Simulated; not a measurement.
# The cost of calculations on C6H2F4O2

C6H2F4O2 (SMILES Oc1c(F)c(O)c(F)c(F)c1F) has 14 atoms, and is taken here as neutral and with spin multiplicity 1. A geometry optimisation at the PBE0-D4/def2-TZVP level (384 basis functions) took 53 s, on 4 threads of an AMD EPYC 9R45 (Zen 5). Every run below took under a minute.

Neighbour distances at the start: C–F 1.34 to 1.35 Å, C–O 1.35 Å, C–C 1.40 to 1.41 Å, O–H 0.98 Å. Geometry optimisations, run with an electronic-structure code.
- PBE-D4 (def2-SVP, 178 functions): 30 s on 4 threads of an Arm Neoverse V1; energy −778.25440 hartree, dipole 1.95 D
- HF (6-31G*, 184 functions): 27 s on 4 threads of an Arm Neoverse V1; energy −775.77983 hartree, dipole 2.07 D
- PBE0-D4 (def2-TZVP, 384 functions): 53 s on 4 threads of an AMD EPYC 9R45 (Zen 5); energy −779.16025 hartree, dipole 2.02 D

No ratio to PBE-D4/def2-SVP is drawn for PBE0-D4/def2-TZVP, since the runs differ in hardware and settings.

The PBE0-D4/def2-TZVP run was launched with `dft run input.yaml --threads 4 --pin off --max-ram 10240MiB --backend cpu --events-out ev --progress --plain --runs-dir out`.

Times are wall-clock times, each measured once on a shared host, where other jobs can slow it. The times of the program are those of a development build of December 2026. Unless noted, its times include a search for a lower state from other starts. The results hold for the settings shown, and need not be converged.
